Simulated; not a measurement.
Timings for C2H4ClNO: LDA, CCSD(T) and more

C2H4ClNO (SMILES NC(Cl)=CO) has 9 atoms, and is taken here as neutral and with spin multiplicity 1. A run at the CCSD(T)/def2-TZVPP level (222 basis functions) took 2.9 min, on 2 threads of an Arm Neoverse V1. Every run below took under five minutes.

Neighbour distances include: C–Cl 1.74 Å, C–O 1.34 Å, C–N 1.40 Å, C–C 1.33 Å. Single points, computed with an electronic-structure code. Hardware for each run: 2 threads of an Arm Neoverse V1.

Method     Basis                       Energy (hartree)  Correlation energy (hartree)  HOMO–LUMO gap (eV)  Dipole (D)  Wall time  Notes
LDA        def2-TZVPP (222 functions)  −665.69789        –                             4.70                –           1.8 s
BLYP-D4    def2-TZVPP (222 functions)  −668.82704        –                             4.74                –           3.1 s
B97M-V     def2-TZVPP (222 functions)  −668.72287        –                             5.34                –           13 s
r²SCAN-D4  def2-TZVPP (222 functions)  −668.73326        –                             5.20                2.00        7.0 s      also forces
HSE06-D4   def2-TZVPP (222 functions)  −668.47651        –                             6.19                –           4.5 s
PBE0-D4    def2-TZVPP (222 functions)  −668.49494        –                             6.98                –           4.3 s
ωB97X-V    def2-TZVPP (222 functions)  −668.73874        –                             11.34               –           11 s
B2PLYP     def2-TZVPP (222 functions)  −668.58340        –                             –                   –           7.5 s      9 frozen orbitals
MP2        def2-QZVPP (418 functions)  −668.00381        −1.03609                      –                   –           30 s       9 frozen orbitals
RPA@PBE    def2-TZVPP (222 functions)  −668.40330        −1.51444                      –                   –           7.5 s      9 frozen orbitals
CCSD(T)    def2-TZVPP (222 functions)  −667.98085        −1.03529                      –                   –           2.9 min    9 frozen orbitals

At the same numerical settings on the same kind of machine, B2PLYP/def2-TZVPP took about 4.2 times as long as LDA/def2-TZVPP, RPA@PBE/def2-TZVPP about 4.2 times and CCSD(T)/def2-TZVPP about 96 times. No ratio to LDA/def2-TZVPP is drawn for r²SCAN-D4/def2-TZVPP or MP2/def2-QZVPP, since the runs differ in settings.

The CCSD(T)/def2-TZVPP run was launched with:
    dft run in.yaml --threads 2 --pin off --events-out ev --progress --plain --max-ram 4352MiB

Times are wall-clock times, each measured once on a shared host, where other jobs can slow it. The program was a development build of December 2026, and later builds may differ in speed. Unless noted, its times include a search for a lower state from other starts. Results belong to these settings; their convergence is not shown here.
